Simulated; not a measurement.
# Si2H3OF2 at 4 levels of theory: results, times and hardware

Si2H3OF2 (SMILES F[SiH]O[SiH2]F) has 8 atoms, and is taken here as neutral and with spin multiplicity 2. A run at the MP2/def2-TZVPP level (219 basis functions) needed 7.2 s, on 2 threads of an Arm Neoverse V2. Every run below took under a minute.

Neighbour distances: Si–F 1.63 to 1.64 Å, Si–O 1.67 Å, Si–H 1.49 to 1.51 Å. Single points, computed with an electronic-structure code. Settings: unrestricted. Hardware for each run: 2 threads of an Arm Neoverse V2.

| Method | Basis | Energy (hartree) | Correlation energy (hartree) | Dipole (D) | Wall time | Notes |
| --- | --- | --- | --- | --- | --- | --- |
| PBE0 | def2-TZVPD (233 functions) | −855.49539 | – | 0.13 | 13 s | also forces |
| MP2 | def2-TZVPP (219 functions) | −854.64460 | −0.94984 | – | 7.2 s | 13 frozen orbitals |
| CCSD(T) | def2-SVP (93 functions) | −853.88337 | −0.76784 | – | 22 s | 13 frozen orbitals |

No ratio to PBE0/def2-TZVPD is drawn for MP2/def2-TZVPP or CCSD(T)/def2-SVP, since the runs differ in settings.

Another geometry was used too. Neighbour distances: Si–F 1.61 to 1.62 Å, Si–O 1.61 Å, Si–H 1.45 Å. Single point, computed with an electronic-structure code. Settings: def2-SVP (93 functions); unrestricted; no search from other starts. r²SCAN-D4 took 3.6 s on 2 threads of an Arm Neoverse V2. Result: energy −855.26884 hartree.

The MP2/def2-TZVPP run was launched with `dft run input.yaml --threads 2 --pin off --max-ram 4350MiB --events-out events.jsonl --progress --plain --runs-dir runs`.

Each time is the wall time of a single run on a shared host, where other jobs can slow it. The times of the program are those of a development build of December 2026. Unless noted, its times include a search for a lower state from other starts. Results belong to these settings; their convergence is not shown here.
